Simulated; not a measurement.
# What LDA and CCSD(T) cost for C2H4Cl2Si2

C2H4Cl2Si2 (SMILES [SiH3]C#C[SiH](Cl)Cl) has 10 atoms, and is taken here as neutral and with spin multiplicity 1. A run at the CCSD(T)/def2-TZVPP level (286 basis functions) took 4.0 min, on 4 threads of an Arm Neoverse V2. Every run below took under five minutes.

Neighbour distances: Si–Cl 2.04 Å, Si–C 1.81 to 1.83 Å, C–C 1.21 Å, Si–H 1.47 to 1.48 Å. Single points, computed with an electronic-structure code. Each one ran with 4 threads of an Arm Neoverse V2.

| Method | Basis | Energy (hartree) | Correlation energy (hartree) | HOMO–LUMO gap (eV) | Dipole (D) | Wall time | Notes |
| --- | --- | --- | --- | --- | --- | --- | --- |
| LDA | def2-TZVPP (286 functions) | −1572.10589 | – | 5.15 | – | 1.6 s |  |
| revPBE-D4 | def2-TZVPP (286 functions) | −1577.84917 | – | 5.25 | – | 2.5 s |  |
| B97M-V | def2-TZVPP (286 functions) | −1577.75672 | – | 5.72 | – | 10 s |  |
| r²SCAN-D4 | def2-TZVPP (286 functions) | −1577.97989 | – | 5.67 | 1.70 | 6.0 s | also forces |
| CAM-B3LYP-D4 | def2-TZVPP (286 functions) | −1578.14092 | – | 9.77 | – | 5.0 s |  |
| HSE06-D4 | def2-TZVPP (286 functions) | −1577.46572 | – | 6.54 | – | 5.5 s |  |
| PBE0-D4 | def2-TZVPP (286 functions) | −1577.49916 | – | 7.32 | – | 4.7 s |  |
| B2PLYP | def2-TZVPP (286 functions) | −1577.57288 | – | – | – | 7.0 s | 22 frozen orbitals |
| MP2 | def2-QZVPP (514 functions) | −1576.11334 | −0.98664 | – | – | 26 s | 22 frozen orbitals |
| RPA@PBE | def2-TZVPP (286 functions) | −1576.53947 | −1.53493 | – | – | 6.0 s | 22 frozen orbitals |
| CCSD(T) | def2-TZVPP (286 functions) | −1576.09743 | −1.01722 | – | – | 4.0 min | 22 frozen orbitals |

On like hardware and at like settings, B2PLYP/def2-TZVPP took about 4.5 times as long as LDA/def2-TZVPP, RPA@PBE/def2-TZVPP about 3.9 times and CCSD(T)/def2-TZVPP about 150 times. No ratio to LDA/def2-TZVPP is drawn for r²SCAN-D4/def2-TZVPP or MP2/def2-QZVPP, since the runs differ in settings.

The CCSD(T)/def2-TZVPP run was launched with `dft run in.yaml --threads 4 --pin off --events-out ev --progress --plain --max-ram 10444MiB`.

Each time is the wall time of a single run on a host shared with other jobs, which makes it rough. The program was a development build of December 2026, and later builds may differ in speed. Unless noted, its times include a search for a lower state from other starts. Results belong to these settings; their convergence is not shown here.
